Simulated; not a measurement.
# How long does CCSD(T) take for CH4FNO2Si?

CH4FNO2Si has 10 atoms, and is taken here as neutral and with spin multiplicity 1. A run at the CCSD(T)/def2-TZVPP level (253 basis functions) finished in 3.1 min, on 4 threads of an Arm Neoverse V2.

Neighbour distances include: Si–O 1.62 to 1.68 Å, Si–N 1.71 Å, Si–C 2.21 Å, C–F 1.37 Å. Single points, run with an electronic-structure code. Hardware for each run: 4 threads of an Arm Neoverse V2.

| Method | Basis | Energy (hartree) | Correlation energy (hartree) | HOMO–LUMO gap (eV) | Dipole (D) | Wall time | Notes |
| --- | --- | --- | --- | --- | --- | --- | --- |
| BLYP-D4 | def2-TZVPP (253 functions) | −635.26852 | – | 6.22 | – | 1.9 s |  |
| revPBE-D4 | def2-TZVPP (253 functions) | −635.16452 | – | 6.30 | – | 2.0 s |  |
| B97M-V | def2-TZVPP (253 functions) | −635.15540 | – | 6.95 | – | 8.5 s |  |
| r²SCAN-D4 | def2-TZVPP (253 functions) | −635.13336 | – | 7.06 | 2.26 | 4.3 s | also forces |
| CAM-B3LYP-D4 | def2-TZVPP (253 functions) | −635.22591 | – | 11.03 | – | 3.1 s |  |
| HSE06-D4 | def2-TZVPP (253 functions) | −634.82147 | – | 7.89 | – | 3.1 s |  |
| PBE0-D4 | def2-TZVPP (253 functions) | −634.84357 | – | 8.67 | – | 2.7 s |  |
| PBE-QIDH | def2-TZVPP (253 functions) | −634.71066 | – | – | – | 5.5 s | 10 frozen orbitals |
| MP2 | def2-QZVPP (475 functions) | −634.34526 | −1.29754 | – | – | 20 s | 10 frozen orbitals |
| RPA@PBE | def2-TZVPP (253 functions) | −634.79509 | −1.85016 | – | – | 4.5 s | 10 frozen orbitals |
| CCSD(T) | def2-TZVPP (253 functions) | −634.28568 | −1.26347 | – | – | 3.1 min | 10 frozen orbitals |

On like hardware and at like settings, PBE-QIDH/def2-TZVPP took about 2.9 times as long as BLYP-D4/def2-TZVPP, RPA@PBE/def2-TZVPP about 2.4 times and CCSD(T)/def2-TZVPP about 98 times. No ratio to BLYP-D4/def2-TZVPP is drawn for r²SCAN-D4/def2-TZVPP or MP2/def2-QZVPP, since the runs differ in settings.

The CCSD(T)/def2-TZVPP run was launched with `dft run in.yaml --threads 4 --pin off --events-out ev --progress --plain --max-ram 10444MiB`.

Times are wall-clock times, each measured once on a shared host, where other jobs can slow it. The program was a development build of December 2026, and later builds may differ in speed. Unless noted, its times include a search for a lower state from other starts. Results belong to these settings; their convergence is not shown here.
